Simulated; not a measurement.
# How long does r²SCAN take for C2H3F2O?

C2H3F2O (SMILES F[CH+]OCF) has 8 atoms, and is taken here with a charge of +1 and with spin multiplicity 1. A run at the r²SCAN-D4/def2-SVP level (85 basis functions) took 5.1 s, on 1 thread of an AMD EPYC (Zen 3).

Neighbour distances: C–F 1.27 to 1.33 Å, C–O 1.23 to 1.43 Å, C–H 1.10 Å. Single points, run with an electronic-structure code. Each run used 1 thread of an AMD EPYC (Zen 3).

| Method | Basis | Energy (hartree) | Wall time | Notes |
| --- | --- | --- | --- | --- |
| r²SCAN-D4 | def2-SVP (85 functions) | −352.14121 | 5.1 s | no search from other starts |
| HF | STO-3G (28 functions) | −346.21802 | 0.83 s |  |

No cost ratio is given, since the runs differ in settings.

The r²SCAN-D4/def2-SVP run was launched with `dft run input.yaml --threads 1 --pin off --max-ram 2610MiB --events-out events.jsonl --progress --plain --runs-dir runs`.

Times are wall-clock times, each measured once on a shared host, where other jobs can slow it. The program was a development build of December 2026, and later builds may differ in speed. Unless noted, its times include a search for a lower state from other starts. Results belong to these settings; their convergence is not shown here.
